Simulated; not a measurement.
# C4H10B2O2 at 3 levels of theory: results, times and hardware

C4H10B2O2 (SMILES BOBOC(=C)CC) has 18 atoms, and is taken here as neutral and with spin multiplicity 1. A run at the CCSD(T)/def2-SVP level (162 basis functions) took 68 s, on 4 threads of an Arm Neoverse V1. Every run below took under five minutes.

Neighbour distances include: C–O 1.38 Å, B–O 1.34 to 1.36 Å, C–C 1.34 to 1.53 Å, C–H 1.09 to 1.11 Å. Single points, computed with an electronic-structure code. Each one ran with 4 threads of an Arm Neoverse V1.

| Method | Basis | Energy (hartree) | Correlation energy (hartree) | Wall time | Notes |
| --- | --- | --- | --- | --- | --- |
| MP2 | def2-TZVPP (388 functions) | −357.96898 | −1.33001 | 13 s | 8 frozen orbitals |
| CCSD(T) | def2-SVP (162 functions) | −357.42176 | −1.18816 | 68 s | 8 frozen orbitals |

No ratio is drawn from the two times, since the runs differ in settings.

Another geometry was used too. Neighbour distances include: C–O 1.38 Å, B–O 1.30 to 1.35 Å, C–C 1.32 to 1.53 Å, C–H 1.07 to 1.09 Å. Single point, run with an electronic-structure code. Settings: def2-SVP (162 functions); no search from other starts. r²SCAN-D4 took 2.4 s on 4 threads of an Arm Neoverse V1. Result: energy −358.20748 hartree.

The CCSD(T)/def2-SVP run was launched with `dft run input.yaml --threads 4 --pin off --max-ram 7830MiB --events-out events.jsonl --progress --plain --runs-dir runs`.

Each time is the wall time of a single run on a shared host, where other jobs can slow it. The program was a development build of December 2026, and later builds may differ in speed. Unless noted, its times include a search for a lower state from other starts. The results hold for the settings shown, and need not be converged.
